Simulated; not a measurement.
# How long does CCSD(T) take for C2H7BN2S?

C2H7BN2S (SMILES C=CSB(N)N) has 13 atoms, and is taken here as neutral and with spin multiplicity 1. A run at the CCSD(T)/def2-SVP level (123 basis functions) needed 18 s, on 2 threads of an Intel Xeon at 2.7 GHz. Every run below took under a minute.

Neighbour distances include: C–S 1.77 Å, B–S 1.86 Å, C–C 1.34 Å, B–N 1.41 Å. Single points, run with an electronic-structure code. Hardware for each run: 2 threads of an Intel Xeon at 2.7 GHz.

| Method | Basis | Energy (hartree) | Correlation energy (hartree) | HOMO–LUMO gap (eV) | Dipole (D) | Wall time | Notes |
| --- | --- | --- | --- | --- | --- | --- | --- |
| PBE0 | def2-SVPD (183 functions) | −612.40926 | – | 6.22 | 2.63 | 5.7 s | also forces |
| MP2 | def2-TZVPP (295 functions) | −612.13928 | −1.02417 | – | – | 12 s | 10 frozen orbitals |
| CCSD(T) | def2-SVP (123 functions) | −611.63889 | −0.90639 | – | – | 18 s | 10 frozen orbitals |

No ratio to PBE0/def2-SVPD is drawn for MP2/def2-TZVPP or CCSD(T)/def2-SVP, since the runs differ in settings.

Another geometry was used too. Neighbour distances include: C–S 1.76 Å, B–S 1.85 Å, C–C 1.32 Å, B–N 1.40 Å. Single point, run with an electronic-structure code. Settings: def2-SVP (123 functions); no search from other starts. r²SCAN-D4 took 2.7 s on 2 threads of an Intel Xeon at 2.7 GHz. Result: energy −612.62254 hartree.

The CCSD(T)/def2-SVP run was launched with `dft run input.yaml --threads 2 --pin off --max-ram 4350MiB --events-out events.jsonl --progress --plain --runs-dir runs`.

Each time is the wall time of a single run on a shared host, where other jobs can slow it. The times of the program are those of a development build of December 2026. Unless noted, its times include a search for a lower state from other starts. The results hold for the settings shown, and need not be converged.
